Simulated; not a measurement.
# How long does CAM-B3LYP take for BNH5OF3?

BNH5OF3 has 11 atoms, and is taken here as neutral and with spin multiplicity 1. A geometry optimisation at the CAM-B3LYP-D4/6-31G level (64 basis functions) needed 40 s, on 2 threads of an Arm Neoverse V2. Every run below took under five minutes.

Neighbour distances at the start: B–F 1.34 to 1.38 Å, O–H 0.97 to 0.98 Å, N–H 1.01 Å. No bond of normal length joins BF3, H2O and NH3, which come within 2.18 Å. Geometry optimisation, computed with an electronic-structure code. Settings: 6-31G (64 functions). CAM-B3LYP-D4 took 40 s on 2 threads of an Arm Neoverse V2. Result: energy −457.34795 hartree, dipole 9.56 D.

Neighbour distances at the start: B–F 1.32 to 1.37 Å, O–H 0.97 Å, N–H 1.02 Å. No bond of normal length joins BF3, NH3 and H2O, which come within 2.18 Å. Geometry optimisation, run with an electronic-structure code. Settings: cc-pVDZ (109 functions). r²SCAN took 60 s on 4 threads of an Arm Neoverse N1. Result: energy −457.40520 hartree, dipole 4.30 D.

The CAM-B3LYP-D4/6-31G run was launched with `dft run input.yaml --threads 2 --pin off --max-ram 3072MiB --backend cpu --events-out ev --progress --plain --runs-dir out`.

Each time is the wall time of a single run on a shared host, where other jobs can slow it. The program was a development build of December 2026, and later builds may differ in speed. Unless noted, its times include a search for a lower state from other starts. Results belong to these settings; their convergence is not shown here.
